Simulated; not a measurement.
# CH3LiN: results and run times by method

CH3LiN (SMILES [LiH-][N]=C) has 6 atoms, and is taken here with a charge of −1 and with spin multiplicity 1. A run at the CCSD(T)/def2-TZVPPD level (147 basis functions) finished in 29 s, on 1 thread of an Intel Xeon at 2.5 GHz (Skylake/Cascade Lake).

Neighbour distances: C–N 1.26 Å, Li–N 1.84 Å, C–H 1.15 Å, Li–H 1.73 Å. Single points, run with an electronic-structure code. Hardware for each run: 1 thread of an Intel Xeon at 2.5 GHz (Skylake/Cascade Lake).
- PBE0 (def2-TZVPD, 118 functions; also forces): 3.6 s; energy −102.06359 hartree, HOMO–LUMO gap 3.92 eV
- CCSD(T) (def2-TZVPPD, 147 functions; 2 frozen orbitals): 29 s; energy −101.99410 hartree, correlation energy −0.48536 hartree

No cost ratio is given, since the runs differ in settings.

Another geometry was used too. Neighbour distances: C–N 1.21 Å, Li–N 1.82 Å, C–H 1.14 Å, Li–H 1.46 Å. Single point, run with an electronic-structure code. Settings: def2-SVPD (76 functions); no search from other starts. r²SCAN-D4 took 3.3 s on 1 thread of an Intel Xeon at 2.5 GHz (Skylake/Cascade Lake). Result: energy −102.01871 hartree.

The CCSD(T)/def2-TZVPPD run was launched with `dft run input.yaml --threads 1 --pin off --max-ram 2610MiB --events-out events.jsonl --progress --plain --runs-dir runs`.

Each time is the wall time of a single run on a shared host, where other jobs can slow it. The times of the program are those of a development build of December 2026. Unless noted, its times include a search for a lower state from other starts. The results hold for the settings shown, and need not be converged.
